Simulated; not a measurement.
# CH3F2InSe at 2 levels of theory: results, times and hardware

CH3F2InSe has 8 atoms, and is taken here as neutral and with spin multiplicity 1. A run at the r²SCAN-D4/def2-SVP level (115 basis functions) took 2.9 s, on 2 threads of an Arm Neoverse V1. Every run below took under ten seconds.

Neighbour distances include: In–F 1.96 Å, C–Se 1.72 Å, C–F 1.36 Å, In–H 1.68 Å. No bond of normal length joins CHFSe and InH2F, which come within 2.67 Å. Single points, run with an electronic-structure code. Each run used 2 threads of an Arm Neoverse V1.
- r²SCAN-D4 (def2-SVP, 115 functions; no search from other starts; core potential): 2.9 s; energy −2830.72098 hartree, HOMO–LUMO gap 2.67 eV
- HF (STO-3G, 63 functions): 0.83 s; energy −8291.59705 hartree

No ratio is drawn from the two times, since the runs differ in settings.

The r²SCAN-D4/def2-SVP run was launched with `dft run input.yaml --threads 2 --pin off --max-ram 5220MiB --events-out events.jsonl --progress --plain --runs-dir runs`.

Each time is the wall time of a single run on a shared host, where other jobs can slow it. The program was a development build of December 2026, and later builds may differ in speed. Unless noted, its times include a search for a lower state from other starts. The results hold for the settings shown, and need not be converged.
